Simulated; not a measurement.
How long does CCSD(T) take for ZnSi2NH6Cl?

ZnSi2NH6Cl (SMILES [SiH3][N]([SiH3])[Zn][Cl]) has 11 atoms, and is taken here as neutral and with spin multiplicity 1. A run at the CCSD(T)/def2-TZVPP level (305 basis functions) finished in 3.4 min, on 4 threads of an Intel Xeon Platinum 8375C (Ice Lake).

Neighbour distances: Zn–Cl 2.09 Å, Zn–N 1.82 Å, Si–N 1.73 Å, Si–H 1.49 Å. Single points, computed with an electronic-structure code. Each run used 4 threads of an Intel Xeon Platinum 8375C (Ice Lake).

Method      Basis                       Energy (hartree)  Correlation energy (hartree)  HOMO–LUMO gap (eV)  Dipole (D)  Wall time  Notes
LDA         def2-TZVPP (305 functions)  −2869.90995       –                             3.93                –           1.7 s
revPBE-D4   def2-TZVPP (305 functions)  −2876.77844       –                             4.18                –           2.8 s
B97M-V      def2-TZVPP (305 functions)  −2876.47243       –                             4.53                –           8.5 s
r²SCAN-D4   def2-TZVPP (305 functions)  −2876.97886       –                             4.63                0.92        5.0 s      also forces
HSE06-D4    def2-TZVPP (305 functions)  −2876.37232       –                             5.48                –           7.0 s
PBE0-D4     def2-TZVPP (305 functions)  −2876.39854       –                             6.25                –           6.5 s
r²SCANh-D4  def2-TZVPP (305 functions)  −2876.95667       –                             5.42                –           8.5 s
PBE-QIDH    def2-TZVPP (305 functions)  −2875.89009       –                             –                   –           7.5 s      25 frozen orbitals
MP2         def2-QZVPP (547 functions)  −2874.60988       −1.24174                      –                   –           25 s       25 frozen orbitals
RPA@PBE     def2-TZVPP (305 functions)  −2874.96393       −1.77100                      –                   –           5.5 s      25 frozen orbitals
CCSD(T)     def2-TZVPP (305 functions)  −2874.49490       −1.20406                      –                   –           3.4 min    25 frozen orbitals

At the same numerical settings on the same kind of machine, PBE-QIDH/def2-TZVPP took about 4.5 times as long as LDA/def2-TZVPP, RPA@PBE/def2-TZVPP about 3.3 times and CCSD(T)/def2-TZVPP about 120 times. No ratio to LDA/def2-TZVPP is drawn for r²SCAN-D4/def2-TZVPP or MP2/def2-QZVPP, since the runs differ in settings.

The CCSD(T)/def2-TZVPP run was launched with:
    dft run in.yaml --threads 4 --pin off --events-out ev --progress --plain --max-ram 11315MiB

Each time is the wall time of a single run on a shared host, where other jobs can slow it. The times of the program are those of a development build of December 2026. Unless noted, its times include a search for a lower state from other starts. The results hold for the settings shown, and need not be converged.
